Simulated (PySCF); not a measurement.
# C7H12F: results and run times by method

C7H12F (SMILES C=C[C+](CF)CCC) has 20 atoms, and is taken here with a charge of +1 and with spin multiplicity 1. An NMR calculation at the PBE0/pcSseg-1 level (196 basis functions) needed 86 s in PySCF, on 1 thread of an Intel Xeon at 2.5 GHz.

Neighbour distances: C–F 1.34 Å, C–C 1.36 to 1.57 Å, C–H 1.09 to 1.11 Å. TDDFT calculation with polarisability, run with PySCF 2.14.0 (with in-house routines). Settings: def2-SVPD (259 functions); density fitting; continuum solvent, chloroform. CAM-B3LYP (6 singlets) took 2.3 min on 1 thread of an Intel Xeon at 2.5 GHz. Result: lowest singlet excitation 4.64 eV, HOMO–LUMO gap 7.52 eV.

The geometry is the same as above. NMR calculation, run with PySCF 2.14.0 (with in-house routines). Settings: pcSseg-1 (196 functions); density fitting; continuum solvent, chloroform. PBE0 took 86 s on 1 thread of an Intel Xeon at 2.5 GHz. Result: mean C shielding 68.5 ppm, mean H shielding 26.71 ppm, HOMO–LUMO gap 5.12 eV.

Times are wall-clock times, each measured once on a shared host, where other jobs can slow it. Results belong to these settings; their convergence is not shown here.
